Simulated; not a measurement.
# How long does r²SCAN take for V3Pt?

The system is a crystal of composition V3Pt. A relaxation of cell and atoms at the r²SCAN level (8 atoms, 8×8×8 k mesh) finished in 2.5 min, on 1 thread of an Arm Neoverse V2. Every run below took under five minutes.

Starting cell: 8 atoms, space group Pm-3n, edges of 4.810 Å, angles of 90°, 13.91 Å³ per atom. Relaxations of cell and atoms, run with an electronic-structure code. Settings: an 8×8×8 k mesh; no spin polarisation.

| Method | Basis | Relaxed volume (Å³/atom) | Gap (eV) | Wall time | Hardware |
| --- | --- | --- | --- | --- | --- |
| PBE-D3(BJ) | PAW, 420 eV | 13.40 | none | 94 s | 1 thread, Arm Neoverse V1 |
| r²SCAN | PAW, 500 eV | 13.68 | none | 2.5 min | 1 thread, Arm Neoverse V2 |

No ratio is drawn from the two times, since the runs differ in hardware and settings.

The r²SCAN run was launched with `dft run input.yaml --threads 1 --pin off --max-ram 2560MiB --backend cpu --events-out ev --progress --plain --runs-dir out`.

Each time is the wall time of a single run on a host shared with other jobs, which makes it rough. The program was a development build of December 2026, and later builds may differ in speed. The results hold for the settings shown, and need not be converged.
